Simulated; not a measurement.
# Timings for CH6AlLiOSi: HF and r²SCAN

CH6AlLiOSi has 11 atoms, and is taken here as neutral and with spin multiplicity 1. A run at the r²SCAN-D4/def2-SVP level (103 basis functions) needed 1.6 s, on 2 threads of an Intel Xeon Platinum 8375C (Ice Lake).

Neighbour distances include: Si–O 1.62 Å, Al–O 1.77 Å, Al–C 2.02 Å, Li–Al 2.43 Å. Single points, run with an electronic-structure code. Hardware for each run: 2 threads of an Intel Xeon Platinum 8375C (Ice Lake).

| Method | Basis | Energy (hartree) | Wall time | Notes |
| --- | --- | --- | --- | --- |
| r²SCAN-D4 | def2-SVP (103 functions) | −656.06878 | 1.6 s | no search from other starts |
| HF | STO-3G (39 functions) | −646.78002 | 0.18 s |  |

No cost ratio is given, since the runs differ in settings.

The r²SCAN-D4/def2-SVP run was launched with `dft run input.yaml --threads 2 --pin off --max-ram 4350MiB --events-out events.jsonl --progress --plain --runs-dir runs`.

Times are wall-clock times, each measured once on a shared host, where other jobs can slow it. The times of the program are those of a development build of December 2026. Unless noted, its times include a search for a lower state from other starts. Results belong to these settings; their convergence is not shown here.
